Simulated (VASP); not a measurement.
# Timings for Li4Br4: PBEsol and HSE06

The system is a slab of composition Li4Br4. A run at the HSE06 level (8 atoms, 4×4×1 k mesh) took 47 min in VASP, with 1 MPI rank on an Intel Xeon.

Cell: 8 atoms, edges of 3.826, 3.826 and 21.117 Å, angles of 90°. Single points with forces and stress, computed with VASP 6.6.1. Settings: plane waves to 650 eV with PAW (Br, Li_sv); no spin polarisation.
- PBEsol (6×6×1 mesh; also fields on a grid): 12 min with 1 MPI rank on an AMD EPYC 7R13 (Zen 3); gap 4.92 eV, largest force 0.031 eV/Å
- HSE06 (4×4×1 mesh): 47 min with 1 MPI rank on an Intel Xeon; gap 6.10 eV, largest force 0.043 eV/Å

No ratio is drawn from the two times, since the runs differ in hardware and settings. The time of HSE06 includes a first step with PBE, which took 3.5 min.

Each step of the HSE06 run was launched with `mpirun -np 1 vasp_std > vasp.out`.

Times are wall-clock times, each measured once on a shared host, where other jobs can slow it. Gaps lie between the cell's highest filled and lowest empty level on the k mesh. The results hold for the settings shown, and need not be converged.
